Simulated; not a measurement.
# LuOBr at 2 levels of theory: results, times and hardware

The system is a crystal of composition LuOBr. A run at the r²SCAN level (6 atoms, 6×6×6 k mesh) finished in 13 s, on 1 thread of an Intel Xeon 6975P-C (Granite Rapids).

Cell: 6 atoms, space group R-3m, edges of 10.979 Å, angles of 19.8°, 22.12 Å³ per atom. Single points, run with an electronic-structure code. Settings: a 6×6×6 k mesh; no spin polarisation. Each run used 1 thread of an Intel Xeon 6975P-C (Granite Rapids).
- PBE (plane waves to 420 eV with PAW; started from an earlier run; also bands on a path): 21 s; gap 3.83 eV
- r²SCAN (plane waves to 500 eV with PAW; also forces and stress): 13 s; gap 4.25 eV, pressure −2.0 GPa, largest force 0.155 eV/Å

No ratio is drawn from the two times, since the runs differ in settings.

The r²SCAN run was launched with `dft run input.yaml --threads 1 --pin off --max-ram 2560MiB --backend cpu --events-out ev --progress --plain --runs-dir out`.

Times are wall-clock times, each measured once on a host shared with other jobs, which makes it rough. The times of the program are those of a development build of December 2026. Gaps are read on the k mesh, which can miss the band edges. The results hold for the settings shown, and need not be converged.
